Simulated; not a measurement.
# The cost of calculations on GeSiNH7O

GeSiNH7O (SMILES [NH2][GeH]([OH])[SiH3]) has 11 atoms, and is taken here as neutral and with spin multiplicity 1. A run at the CCSD(T)/def2-SVP level (113 basis functions) finished in 7.5 s, on 2 threads of an Intel Xeon 6975P-C (Granite Rapids). Every run below took under ten seconds.

Neighbour distances include: Ge–Si 2.40 Å, Ge–O 1.80 Å, Ge–N 1.84 Å, Ge–H 1.56 Å. Single points, run with an electronic-structure code. Each run used 2 threads of an Intel Xeon 6975P-C (Granite Rapids).
- MP2 (def2-TZVPP, 250 functions; 16 frozen orbitals): 4.2 s; energy −2498.64129 hartree, correlation energy −0.84682 hartree
- CCSD(T) (def2-SVP, 113 functions; 16 frozen orbitals): 7.5 s; energy −2498.00914 hartree, correlation energy −0.75410 hartree

No cost ratio is given, since the runs differ in settings.

Another geometry was used too. Neighbour distances include: Ge–Si 2.35 Å, Ge–O 1.76 Å, Ge–N 1.82 Å, Ge–H 1.56 Å. Single point, computed with an electronic-structure code. Settings: def2-SVP (113 functions); no search from other starts. r²SCAN-D4 took 1.1 s on 2 threads of an Intel Xeon 6975P-C (Granite Rapids). Result: energy −2500.14617 hartree, HOMO–LUMO gap 5.16 eV.

The CCSD(T)/def2-SVP run was launched with `dft run input.yaml --threads 2 --pin off --max-ram 5220MiB --events-out events.jsonl --progress --plain --runs-dir runs`.

Times are wall-clock times, each measured once on a host shared with other jobs, which makes it rough. The program was a development build of December 2026, and later builds may differ in speed. Unless noted, its times include a search for a lower state from other starts. The results hold for the settings shown, and need not be converged.
